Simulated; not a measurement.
# How long does r²SCAN take for CH3NaSeSi?

CH3NaSeSi (SMILES C[Si]#[Se][Na]) has 7 atoms, and is taken here as neutral and with spin multiplicity 1. A run at the r²SCAN-D4/def2-SVP level (94 basis functions) needed 9.9 s, on 1 thread of an AMD EPYC (Zen 3).

Neighbour distances: Si–Se 2.24 Å, Na–Se 2.54 Å, Si–C 1.92 Å, C–H 1.09 to 1.10 Å. Single points, run with an electronic-structure code. Hardware for each run: 1 thread of an AMD EPYC (Zen 3).

| Method | Basis | Energy (hartree) | Wall time | Notes |
| --- | --- | --- | --- | --- |
| r²SCAN-D4 | def2-SVP (94 functions) | −2892.73289 | 9.9 s | no search from other starts |
| HF | STO-3G (44 functions) | −2858.20689 | 1.8 s |  |

No cost ratio is given, since the runs differ in settings.

The r²SCAN-D4/def2-SVP run was launched with `dft run input.yaml --threads 1 --pin off --max-ram 2610MiB --events-out events.jsonl --progress --plain --runs-dir runs`.

Times are wall-clock times, each measured once on a shared host, where other jobs can slow it. The program was a development build of December 2026, and later builds may differ in speed. Unless noted, its times include a search for a lower state from other starts. The results hold for the settings shown, and need not be converged.
